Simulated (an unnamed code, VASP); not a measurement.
# Ba2ZrS4: results and run times by method

The system is a crystal of composition Ba2ZrS4. A relaxation of cell and atoms at the r²SCAN+rVV10 level (7 atoms, 4×4×4 k mesh) finished in 2.3 min in the unnamed code, on 2 threads of an AMD EPYC 7R13 (Zen 3).

Starting cell: 7 atoms, space group I-42m, edges of 7.329 Å, angles of 119.4°, 119.4° and 91.1°, 40.14 Å³ per atom. Relaxation of cell and atoms, run with the unnamed code. Further output: fields on a grid. Settings: plane waves to 500 eV with PAW; a 4×4×4 k mesh; no spin polarisation. r²SCAN+rVV10 took 2.3 min on 2 threads of an AMD EPYC 7R13 (Zen 3). Result: relaxed volume 39.86 Å³/atom, gap 3.29 eV.

The cell is the same as at the start above. Single point with forces and stress, computed with VASP 6.6.1. Settings: plane waves to 500 eV with PAW (Ba_sv, S, Zr_sv); a 6×6×6 k mesh; no spin polarisation. PBEsol result: gap 3.06 eV, pressure 0.3 GPa, largest force 0.064 eV/Å.

The r²SCAN+rVV10 run was launched with `dft run input.yaml --threads 2 --pin off --max-ram 29491MiB --backend cpu --events-out ev --progress --plain --runs-dir out`.

Each time is the wall time of a single run on a shared host, where other jobs can slow it. The times of the unnamed code are those of a development build of December 2026. Gaps are read on the k mesh, which can miss the band edges. Results belong to these settings; their convergence is not shown here.
